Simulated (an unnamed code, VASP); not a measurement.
# ScPbBr5: results and run times by method

The system is a crystal of composition ScPbBr5. A relaxation of cell and atoms at the r²SCAN+rVV10 level (7 atoms, 6×6×6 k mesh) took 90 min in VASP, with 4 MPI ranks on an Intel Xeon Platinum 8259CL (Cascade Lake).

Starting cell: 7 atoms, space group Immm, edges of 7.504 Å, angles of 139.8°, 108.3° and 85.6°, 35.72 Å³ per atom. Relaxation of cell and atoms, run with VASP 6.6.1. Settings: plane waves to 600 eV with PAW (Br, Pb_d, Sc_sv); a 6×6×6 k mesh; no spin polarisation. r²SCAN+rVV10 took 90 min with 4 MPI ranks on an Intel Xeon Platinum 8259CL (Cascade Lake). Result: relaxed volume 36.26 Å³/atom, gap 2.58 eV.

The time of r²SCAN+rVV10 includes a first step with PBE, which took 3.0 min.

Starting cell: 7 atoms, space group P1, edges of 7.555, 7.461 and 7.380 Å, angles of 138.8°, 108° and 86°, 35.94 Å³ per atom. Relaxation of cell and atoms, run with the unnamed code. Settings: plane waves to 420 eV with PAW; a 4×4×4 k mesh; no spin polarisation; PBEsol. Result: relaxed volume 32.78 Å³/atom, gap 2.15 eV.

Each step of the r²SCAN+rVV10 run was launched with `mpirun -np 4 vasp_std > vasp.out`.

Times are wall-clock times, each measured once on a host shared with other jobs, which makes it rough. Gaps are read on the k mesh, which can miss the band edges. The results hold for the settings shown, and need not be converged.
